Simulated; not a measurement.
How long does CCSDT(Q) take for AlBH3?

AlBH3 has 5 atoms, and is taken here as neutral and with spin multiplicity 4, which need not be its ground state. A run at the CCSDT(Q)/cc-pVDZ level (47 basis functions) needed 48 s, on 1 thread of an Arm Neoverse N1.

Neighbour distances: Al–B 1.99 Å, Al–H 1.59 Å, B–H 1.20 Å. Single points, computed with an electronic-structure code. Settings: unrestricted.

Method    Basis                    Energy (hartree)  Correlation energy (hartree)  Wall time  Hardware                                            Notes
PBE       cc-pVDZ (47 functions)   −268.66277        –                             8.0 s      1 thread, Arm Neoverse N1
revPBE    cc-pVDZ (47 functions)   −268.79639        –                             5.5 s      1 thread, Arm Neoverse N1
r²SCAN    cc-pVDZ (47 functions)   −268.80561        –                             14 s       1 thread, Arm Neoverse N1
HF        cc-pVDZ (47 functions)   −268.13527        –                             0.96 s     1 thread, Arm Neoverse N1
B3LYP     cc-pVDZ (47 functions)   −268.86933        –                             2.6 s      1 thread, Arm Neoverse N1
PBE0      cc-pVDZ (47 functions)   −268.69360        –                             2.8 s      1 thread, Arm Neoverse N1
ωB97M-V   cc-pVDZ (47 functions)   −268.78669        –                             23 s       1 thread, Arm Neoverse N1
B2PLYP    cc-pVDZ (47 functions)   −268.67783        –                             3.8 s      1 thread, Arm Neoverse N1                           6 frozen orbitals
RPA@PBE   cc-pVDZ (47 functions)   −268.41012        −0.29887                      12 s       1 thread, Arm Neoverse N1                           6 frozen orbitals
CCSD(T)   cc-pVDZ (47 functions)   −268.29976        −0.16449                      5.5 s      1 thread, Arm Neoverse N1                           6 frozen orbitals
CCSD(T)   cc-pVTZ (106 functions)  −268.34502        −0.19167                      5.5 s      1 × NVIDIA H100 + 2 threads, AMD EPYC 7R13 (Zen 3)  6 frozen orbitals; also forces
CCSDT(Q)  cc-pVDZ (47 functions)   −268.30144        −0.16617                      48 s       1 thread, Arm Neoverse N1                           6 frozen orbitals

No ratio to PBE/cc-pVDZ is drawn for the higher levels, because of different hardware or settings or searches for a lower state. CCSDT(Q)/cc-pVDZ lies 1.68 millihartree below CCSD(T)/cc-pVDZ.

The CCSDT(Q)/cc-pVDZ run was launched with:
    dft run in.yaml --threads 1 --pin off --events-out ev --progress --plain --max-ram 2393MiB

Each time is the wall time of a single run on a host shared with other jobs, which makes it rough. Other jobs may have used the GPU too. The program was a development build of December 2026, and later builds may differ in speed. Unless noted, its times include a search for a lower state from other starts. The results hold for the settings shown, and need not be converged.
